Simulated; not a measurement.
# The cost of calculations on CH6BF

CH6BF has 9 atoms, and is taken here as neutral and with spin multiplicity 1. A run at the CCSD(T)/def2-TZVPP level (177 basis functions) finished in 46 s, on 2 threads of an Intel Xeon Platinum 8259CL (Cascade Lake). Every run below took under a minute.

Neighbour distances: B–C 1.56 Å, F–H 0.92 Å, C–H 1.09 to 1.10 Å, B–H 1.20 Å. No bond of normal length joins CH5B and HF, which come within 2.31 Å. Single points, run with an electronic-structure code. Each one ran with 2 threads of an Intel Xeon Platinum 8259CL (Cascade Lake).

| Method | Basis | Energy (hartree) | Correlation energy (hartree) | HOMO–LUMO gap (eV) | Wall time | Notes |
| --- | --- | --- | --- | --- | --- | --- |
| LDA | def2-TZVPP (177 functions) | −165.10187 | – | – | 2.1 s |  |
| PBE-D4 | def2-TZVPP (177 functions) | −166.24899 | – | – | 3.1 s |  |
| B97M-V | def2-TZVPP (177 functions) | −166.42839 | – | – | 9.5 s |  |
| r²SCAN-D4 | def2-TZVPP (177 functions) | −166.36543 | – | – | 4.9 s |  |
| HF | STO-3G (21 functions) | −163.24816 | – | – | 0.15 s |  |
| B3LYP-D4 | def2-TZVPP (177 functions) | −166.47628 | – | – | 3.8 s |  |
| PBE0-D4 | def2-TZVPP (177 functions) | −166.26846 | – | 8.31 | 3.6 s |  |
| ωB97M-V | def2-TZVPP (177 functions) | −166.37613 | – | – | 9.0 s |  |
| B2PLYP | def2-TZVPP (177 functions) | −166.33164 | – | – | 6.5 s | 3 frozen orbitals |
| MP2 | def2-QZVPP (351 functions) | −166.14720 | −0.60765 | – | 22 s | 3 frozen orbitals |
| RPA@PBE | def2-TZVPP (177 functions) | −166.44546 | −0.94375 | – | 5.5 s | 3 frozen orbitals |
| CCSD(T) | def2-TZVPP (177 functions) | −166.14636 | −0.61476 | – | 46 s | 3 frozen orbitals |

On like hardware and at like settings, B2PLYP/def2-TZVPP took about 2.1 times as long as PBE-D4/def2-TZVPP, RPA@PBE/def2-TZVPP about 1.8 times and CCSD(T)/def2-TZVPP about 15 times. No ratio to PBE-D4/def2-TZVPP is drawn for MP2/def2-QZVPP, since the runs differ in settings.

The CCSD(T)/def2-TZVPP run was launched with `dft run in.yaml --threads 2 --pin off --events-out ev --progress --plain --max-ram 4352MiB`.

Times are wall-clock times, each measured once on a shared host, where other jobs can slow it. The times of the program are those of a development build of December 2026. Unless noted, its times include a search for a lower state from other starts. The results hold for the settings shown, and need not be converged.
